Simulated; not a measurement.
# The cost of calculations on Na4H4

Na4H4 has 8 atoms, and is taken here with a charge of −1 and with spin multiplicity 2. A run at the PBE0-D4/def2-TZVPD level (176 basis functions) needed 8.0 s, on 4 threads of an Arm Neoverse V2, building on an earlier run.

Neighbour distances: Na–Na 3.08 to 3.09 Å, Na–H 2.22 to 2.23 Å. Single points, run with an electronic-structure code. Settings: def2-TZVPD (176 functions); unrestricted; no search from other starts; started from an earlier run. Hardware for each run: 4 threads of an Arm Neoverse V2.
- PBE-D4: 9.5 s; energy −651.09429 hartree
- r²SCAN-D4: 11 s; energy −651.44249 hartree
- PBE0-D4: 8.0 s; energy −651.15477 hartree

No ratio to PBE-D4 is drawn for r²SCAN-D4 or PBE0-D4, because of a start from an earlier run. The highest filled level lies above zero in at least one run, where the extra charge is then held only by the finite basis.

The PBE0-D4 run was launched with `dft run in.yaml --threads 4 --pin off --events-out ev --progress --plain --max-ram 3916MiB`.

Times are wall-clock times, each measured once on a host shared with other jobs, which makes it rough. The program was a development build of December 2026, and later builds may differ in speed. The results hold for the settings shown, and need not be converged.
